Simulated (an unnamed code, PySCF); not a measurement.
Timings for C4H7Cl2FSi: r²SCAN, CCSD(T) and more

C4H7Cl2FSi (SMILES CC(=C(F)[SiH3])C(Cl)Cl) has 15 atoms, and is taken here as neutral and with spin multiplicity 1. A run at the CCSD(T)/def2-SVP level (159 basis functions) needed 58 s in the unnamed code, on 4 threads of an Arm Neoverse V1.

Neighbour distances include: C–Cl 1.81 Å, Si–C 1.90 Å, C–F 1.36 Å, C–C 1.35 to 1.50 Å. Single points, run with the unnamed code. Hardware for each run: 4 threads of an Arm Neoverse V1.

Method   Basis                       Energy (hartree)  Correlation energy (hartree)  Wall time  Notes
MP2      def2-TZVPP (379 functions)  −1464.42772       −1.41367                      19 s       20 frozen orbitals
CCSD(T)  def2-SVP (159 functions)    −1463.50957       −1.21193                      58 s       20 frozen orbitals

No ratio is drawn from the two times, since the runs differ in settings.

Another geometry was used too. Neighbour distances include: C–Cl 1.79 Å, Si–C 1.90 Å, C–F 1.36 Å, C–C 1.33 to 1.49 Å. NMR calculation with field gradients, run with PySCF 2.14.0 (with in-house routines). Settings: pcSseg-1 (192 functions); density fitting; PBE0. Result: mean C shielding 87.8 ppm, mean H shielding 27.95 ppm, HOMO–LUMO gap 6.59 eV.

Another geometry was used too. Neighbour distances include: C–Cl 1.79 Å, Si–C 1.90 Å, C–F 1.35 Å, C–C 1.33 to 1.50 Å. Single point, computed with the unnamed code. Settings: def2-SVP (159 functions); no search from other starts. r²SCAN-D4 took 2.9 s on 4 threads of an Arm Neoverse V1. Result: energy −1465.54073 hartree.

The CCSD(T)/def2-SVP run was launched with:
    dft run input.yaml --threads 4 --pin off --max-ram 7830MiB --events-out events.jsonl --progress --plain --runs-dir runs

Times are wall-clock times, each measured once on a shared host, where other jobs can slow it. The unnamed code was a development build of December 2026, and later builds may differ in speed. Unless noted, its times include a search for a lower state from other starts. Results belong to these settings; their convergence is not shown here.
